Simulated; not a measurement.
# The cost of calculations on C5H8AlN

C5H8AlN (SMILES C=[CH][Al]([CH3])[CH2]C#N) has 15 atoms, and is taken here as neutral and with spin multiplicity 1. A run at the CCSD(T)/def2-SVP level (142 basis functions) took 88 s, on 2 threads of an AMD EPYC (Zen 3).

Neighbour distances: Al–C 1.94 to 2.00 Å, C–N 1.17 Å, C–C 1.35 to 1.44 Å, C–H 1.10 Å. Single points, computed with an electronic-structure code. Each run used 2 threads of an AMD EPYC (Zen 3).
- MP2 (def2-TZVPP, 340 functions; 11 frozen orbitals): 46 s; energy −491.53593 hartree, correlation energy −1.08329 hartree
- CCSD(T) (def2-SVP, 142 functions; 11 frozen orbitals): 88 s; energy −491.07150 hartree, correlation energy −0.98406 hartree

No cost ratio is given, since the runs differ in settings.

Another geometry was used too. Neighbour distances: Al–C 1.98 to 2.04 Å, C–N 1.15 Å, C–C 1.33 to 1.43 Å, C–H 1.08 to 1.10 Å. Single point, run with an electronic-structure code. Settings: def2-SVP (142 functions); no search from other starts. r²SCAN-D4 took 5.1 s on 2 threads of an AMD EPYC (Zen 3). Result: energy −492.05703 hartree, HOMO–LUMO gap 4.60 eV.

The CCSD(T)/def2-SVP run was launched with `dft run input.yaml --threads 2 --pin off --max-ram 5220MiB --events-out events.jsonl --progress --plain --runs-dir runs`.

Each time is the wall time of a single run on a shared host, where other jobs can slow it. The program was a development build of December 2026, and later builds may differ in speed. Unless noted, its times include a search for a lower state from other starts. The results hold for the settings shown, and need not be converged.
